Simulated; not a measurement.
The cost of calculations on BSiH2O

BSiH2O has 5 atoms, and is taken here as neutral and with spin multiplicity 2. A run at the CCSD(T)/def2-TZVPP level (132 basis functions) needed 45 s, on 2 threads of an Arm Neoverse V1. Every run below took under a minute.

Neighbour distances: Si–O 1.65 Å, B–Si 2.02 Å, Si–H 1.49 Å, O–H 0.96 Å. Single points, run with an electronic-structure code. Settings: def2-TZVPP (132 functions); unrestricted. Hardware for each run: 2 threads of an Arm Neoverse V1.

Method     Energy (hartree)  Correlation energy (hartree)  Wall time  Notes
PBE-D4     −390.40748        –                             8.0 s
r²SCAN-D4  −390.59458        –                             21 s
B3LYP-D4   −390.70503        –                             7.0 s
PBE0-D4    −390.43444        –                             8.5 s
ωB97M-V    −390.61301        –                             25 s
CCSD(T)    −390.02923        −0.45128                      45 s       7 frozen orbitals

No ratio to PBE-D4 is drawn for the higher levels, because of different settings or searches for a lower state. ⟨S²⟩ of the unrestricted determinant reaches 1.36, against 0.75 for a pure spin state. The T1 diagnostic reaches 0.078, so coupled cluster is less dependable here than usual.

The CCSD(T) run was launched with:
    dft run in.yaml --threads 2 --pin off --events-out ev --progress --plain --max-ram 4352MiB

Each time is the wall time of a single run on a host shared with other jobs, which makes it rough. The times of the program are those of a development build of December 2026. Unless noted, its times include a search for a lower state from other starts. Results belong to these settings; their convergence is not shown here.
